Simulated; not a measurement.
What PBE and CCSD(T) cost for Na4Li3

Na4Li3 has 7 atoms, and is taken here with a charge of −1 and with spin multiplicity 1. A run at the CCSD(T)/def2-SVPD level (108 basis functions) needed 17 s, on 4 threads of an Arm Neoverse V2, building on an earlier run. Every run below took under a minute.

Neighbour distances: Na–Na 3.75 to 4.15 Å, Na–Li 3.01 to 3.52 Å, Li–Li 2.86 to 3.05 Å. Single points, run with an electronic-structure code. Settings: no search from other starts; started from an earlier run. Hardware for each run: 4 threads of an Arm Neoverse V2.

Method   Basis                       Energy (hartree)  Correlation energy (hartree)  HOMO–LUMO gap (eV)  Wall time  Notes
PBE      def2-TZVPD (191 functions)  −671.26051        –                             0.67                3.4 s      also forces
B97M-V   def2-TZVPD (191 functions)  −671.70131        –                             0.62                15 s
r²SCAN   def2-TZVPD (191 functions)  −671.63297        –                             0.72                7.0 s
BHLYP    def2-TZVPD (191 functions)  −671.71204        –                             2.04                5.5 s
PBE0     def2-TZVPD (191 functions)  −671.32309        –                             1.40                4.1 s
CCSD(T)  def2-SVPD (108 functions)   −669.67764        −0.16868                      –                   17 s       4 frozen orbitals

No ratio to PBE/def2-TZVPD is drawn for the higher levels, since the runs differ in settings. The highest filled level lies above zero in at least one run, where the extra charge is then held only by the finite basis.

The CCSD(T)/def2-SVPD run was launched with:
    dft run in.yaml --threads 4 --pin off --events-out ev --progress --plain --max-ram 3916MiB

Times are wall-clock times, each measured once on a host shared with other jobs, which makes it rough. The program was a development build of December 2026, and later builds may differ in speed. The results hold for the settings shown, and need not be converged.
